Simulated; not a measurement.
# C45H35F3OS6 at 3 levels of theory: results, times and hardware

C45H35F3OS6 has 90 atoms, and is taken here with a charge of +1 and with spin multiplicity 2. A run at the PBE0-D4/def2-TZVP level (1951 basis functions) needed 54 s, on one NVIDIA H100 GPU and 11 threads of an AMD EPYC 7R13 (Zen 3). Every run below took under a minute.

Neighbour distances include: C–S 1.75 to 1.76 Å, C–F 1.32 to 1.36 Å, C–O 1.36 to 1.41 Å, C–C 1.36 to 1.50 Å. Single points, run with an electronic-structure code. Settings: def2-TZVP (1951 functions); unrestricted; no search from other starts; density fitting. Each one ran with one NVIDIA H100 GPU and 11 threads of an AMD EPYC 7R13 (Zen 3).

| Method | Energy (hartree) | Wall time | Notes |
| --- | --- | --- | --- |
| LDA | −4473.99562 | 27 s | started from an earlier run |
| PBE-D4 | −4496.99012 | 30 s | started from an earlier run |
| PBE0-D4 | −4497.27095 | 54 s |  |

No ratio to PBE-D4 is drawn for PBE0-D4, since the runs differ in settings.

The PBE0-D4 run was launched with `dft run in.yaml --threads 11 --pin off --events-out ev --progress --plain --max-ram 174080MiB --backend cuda --devices 0, --max-vram 75GiB`.

Times are wall-clock times, each measured once on a shared host, where other jobs can slow it. The times of the program are those of a development build of December 2026. Results belong to these settings; their convergence is not shown here.
